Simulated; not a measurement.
# The cost of calculations on CH3F4NW

CH3F4NW has 10 atoms, and is taken here with a charge of −1 and with spin multiplicity 2. A run at the RPA@PBE/def2-TZVPD level (304 basis functions) finished in 28 s, on 4 threads of an Arm Neoverse V1, building on an earlier run. Every run below took under a minute.

Neighbour distances: W–F 1.97 Å, W–N 1.76 Å, C–N 1.41 Å, C–H 1.11 Å. Single points, computed with an electronic-structure code. Settings: def2-TZVPD (304 functions); unrestricted; no search from other starts; core potential; started from an earlier run. Each run used 4 threads of an Arm Neoverse V1.

| Method | Energy (hartree) | Correlation energy (hartree) | Wall time | Notes |
| --- | --- | --- | --- | --- |
| LDA | −558.22237 | – | 4.2 s |  |
| PBE-D4 | −561.22926 | – | 9.0 s |  |
| r²SCAN-D4 | −561.49304 | – | 18 s | also forces |
| PBE0-D4 | −561.15952 | – | 18 s |  |
| ωB97X-V | −561.45640 | – | 32 s |  |
| B2PLYP | −561.24389 | – | 25 s | 6 frozen orbitals |
| MP2 | −560.50137 | −1.80803 | 21 s | 6 frozen orbitals |
| RPA@PBE | −561.24230 | −2.67834 | 28 s | 6 frozen orbitals |

No ratio to PBE-D4 is drawn for the higher levels, because of different settings or a start from an earlier run. The highest filled level lies above zero in at least one run, where the extra charge is then held only by the finite basis.

The RPA@PBE run was launched with `dft run in.yaml --threads 4 --pin off --events-out ev --progress --plain --max-ram 4787MiB`.

Each time is the wall time of a single run on a host shared with other jobs, which makes it rough. The times of the program are those of a development build of December 2026. The results hold for the settings shown, and need not be converged.
